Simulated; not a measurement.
# What HF and r²SCAN cost for GaSi2PH6

GaSi2PH6 (SMILES [SiH3][SiH]=[P][GaH2]) has 10 atoms, and is taken here as neutral and with spin multiplicity 1. A run at the r²SCAN-D4/def2-SVP level (116 basis functions) finished in 2.6 s, on 2 threads of an Arm Neoverse V2.

Neighbour distances include: Ga–P 2.31 Å, Si–P 2.12 Å, Si–Si 2.34 Å, Ga–H 1.60 to 1.61 Å. Single points, run with an electronic-structure code. Each one ran with 2 threads of an Arm Neoverse V2.
- r²SCAN-D4 (def2-SVP, 116 functions; no search from other starts): 2.6 s; energy −2848.14684 hartree, HOMO–LUMO gap 2.89 eV
- HF (STO-3G, 51 functions): 1.3 s; energy −2812.42329 hartree

No ratio is drawn from the two times, since the runs differ in settings.

The r²SCAN-D4/def2-SVP run was launched with `dft run input.yaml --threads 2 --pin off --max-ram 4350MiB --events-out events.jsonl --progress --plain --runs-dir runs`.

Times are wall-clock times, each measured once on a host shared with other jobs, which makes it rough. The times of the program are those of a development build of December 2026. Unless noted, its times include a search for a lower state from other starts. Results belong to these settings; their convergence is not shown here.
